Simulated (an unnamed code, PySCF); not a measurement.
What r²SCAN and CCSD(T) cost for C4H6F4O

C4H6F4O (SMILES COC(C)(F)C(F)(F)F) has 15 atoms, and is taken here as neutral and with spin multiplicity 1. A run at the CCSD(T)/def2-SVP level (156 basis functions) finished in 89 s in the unnamed code, on 4 threads of an Arm Neoverse V1.

Neighbour distances: C–F 1.35 to 1.40 Å, C–O 1.38 to 1.43 Å, C–C 1.52 to 1.56 Å, C–H 1.10 to 1.11 Å. Single points, computed with the unnamed code. Each run used 4 threads of an Arm Neoverse V1.

Method   Basis                       Energy (hartree)  Correlation energy (hartree)  Wall time  Notes
MP2      def2-TZVPP (363 functions)  −629.75056        −1.89787                      13 s       9 frozen orbitals
CCSD(T)  def2-SVP (156 functions)    −628.64779        −1.55653                      89 s       9 frozen orbitals

No ratio is drawn from the two times, since the runs differ in settings.

Another geometry was used too. Neighbour distances: C–F 1.33 to 1.39 Å, C–O 1.36 to 1.43 Å, C–C 1.52 to 1.57 Å, C–H 1.09 Å. NMR calculation, computed with PySCF 2.14.0 (with in-house routines). Settings: pcSseg-1 (183 functions); density fitting; PBE0. Result: mean C shielding 104.4 ppm, mean H shielding 28.89 ppm, HOMO–LUMO gap 10.45 eV.

Another geometry was used too. Neighbour distances: C–F 1.33 to 1.39 Å, C–O 1.37 to 1.42 Å, C–C 1.52 to 1.55 Å, C–H 1.09 Å. Single point, computed with the unnamed code. Settings: def2-SVP (156 functions); no search from other starts. r²SCAN-D4 took 2.1 s on 4 threads of an Arm Neoverse V1. Result: energy −629.86607 hartree.

The CCSD(T)/def2-SVP run was launched with:
    dft run input.yaml --threads 4 --pin off --max-ram 7830MiB --events-out events.jsonl --progress --plain --runs-dir runs

Each time is the wall time of a single run on a shared host, where other jobs can slow it. The unnamed code was a development build of December 2026, and later builds may differ in speed. Unless noted, its times include a search for a lower state from other starts. Results belong to these settings; their convergence is not shown here.
